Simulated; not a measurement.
# Zr30TaO64 at 2 levels of theory: results, times and hardware

The system is a supercell of composition Zr30TaO64. A run at the HSE06 level (95 atoms, 1×1×1 shifted k mesh) needed 72 s, on one NVIDIA GB200 GPU and 8 threads of an Arm Neoverse V2. Every run below took under five minutes.

Cell: 95 atoms, edges of 10.256, 10.423 and 10.590 Å, angles of 90°, 99.6° and 90°, 11.75 Å³ per atom. Single point with forces, populations and analysis of states, run with an electronic-structure code. Settings: plane waves to 420 eV with PAW; a 1×1×1 shifted k mesh; spin-polarised; symmetry off; total moment held. HSE06 took 72 s on one NVIDIA GB200 GPU and 8 threads of an Arm Neoverse V2. Result: gap 0.44 eV, largest force 1.002 eV/Å, net moment 1.00 μB.

At one k point in this cell, the results of HSE06 may be off. The forces show that the atoms are well away from equilibrium.

Starting cell: 95 atoms, edges of 10.256, 10.423 and 10.590 Å, angles of 90°, 99.6° and 90°, 11.75 Å³ per atom. Its atoms' positions may differ from those above. Relaxation of the atoms, run with an electronic-structure code. Further output: populations. Settings: plane waves to 420 eV with PAW; a 1×1×1 shifted k mesh; spin-polarised; symmetry off. PBEsol took 36 s on one NVIDIA GB300 GPU and 8 threads of an Arm Neoverse V2. Result: gap 0.08 eV, net moment 3.00 μB.

The HSE06 run was launched with `dft run in.yaml --threads 8 --pin off --max-ram 118750MiB --runs-dir r --events-out ev --progress --plain --backend cuda --devices 0, --max-vram 170GiB`.

Each time is the wall time of a single run on a host shared with other jobs, which makes it rough. Other jobs may have used the GPU too. The times of the program are those of a development build of December 2026. With spin, its times can include a search for a lower state. Gaps lie between the cell's highest filled and lowest empty level on the k mesh. The results hold for the settings shown, and need not be converged.
